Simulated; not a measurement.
# Timings for NaGe64: PBEsol and HSE06

The system is a supercell of composition NaGe64 with a charge of +1 per cell. A run at the HSE06 level (65 atoms, 1×1×1 shifted k mesh) needed 47 s, on one NVIDIA GB200 GPU and 8 threads of an Arm Neoverse V2. Every run below took under a minute.

Cell: 65 atoms, edges of 11.351 Å, angles of 90°, 22.50 Å³ per atom. Single point with forces, populations and analysis of states, computed with an electronic-structure code. Settings: plane waves to 420 eV with PAW; a 1×1×1 shifted k mesh; no spin polarisation; symmetry off. HSE06 took 47 s on one NVIDIA GB200 GPU and 8 threads of an Arm Neoverse V2. Result: largest force 0.043 eV/Å.

At one k point in this cell, the results of HSE06 may be off.

Starting cell: 65 atoms, edges of 11.351 Å, angles of 90°, 22.50 Å³ per atom. Its atoms' positions may differ from those above. Relaxation of the atoms, computed with an electronic-structure code. Further output: populations. Settings: plane waves to 420 eV with PAW; a 1×1×1 shifted k mesh; no spin polarisation; symmetry off. PBEsol took 3.9 s on one NVIDIA GB200 GPU and 8 threads of an Arm Neoverse V2. Result: gap 0.52 eV.

The HSE06 run was launched with `dft run in.yaml --threads 8 --pin off --max-ram 118750MiB --runs-dir r --events-out ev --progress --plain --backend cuda --devices 0, --max-vram 170GiB`.

Each time is the wall time of a single run on a host shared with other jobs, which makes it rough. Other jobs may have used the GPU too. The times of the program are those of a development build of December 2026. Gaps lie between the cell's highest filled and lowest empty level on the k mesh. Results belong to these settings; their convergence is not shown here.
